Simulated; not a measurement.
# CH7GeSi: results and run times by method

CH7GeSi (SMILES [CH2-][GeH2][SiH3]) has 10 atoms, and is taken here with a charge of −1 and with spin multiplicity 1. A run at the r²SCAN-D4/def2-SVPD level (138 basis functions) took 2.9 s, on 2 threads of an Arm Neoverse V1. Every run below took under ten seconds.

Neighbour distances include: Ge–Si 2.38 Å, Ge–C 1.90 Å, Ge–H 1.57 Å, Si–H 1.48 Å. Single points, computed with an electronic-structure code. Each one ran with 2 threads of an Arm Neoverse V1.
- r²SCAN-D4 (def2-SVPD, 138 functions; no search from other starts): 2.9 s; energy −2408.33276 hartree
- HF (STO-3G, 39 functions): 0.18 s; energy −2378.60410 hartree

No cost ratio is given, since the runs differ in settings.

The r²SCAN-D4/def2-SVPD run was launched with `dft run input.yaml --threads 2 --pin off --max-ram 4350MiB --events-out events.jsonl --progress --plain --runs-dir runs`.

Each time is the wall time of a single run on a host shared with other jobs, which makes it rough. The times of the program are those of a development build of December 2026. Unless noted, its times include a search for a lower state from other starts. The results hold for the settings shown, and need not be converged.
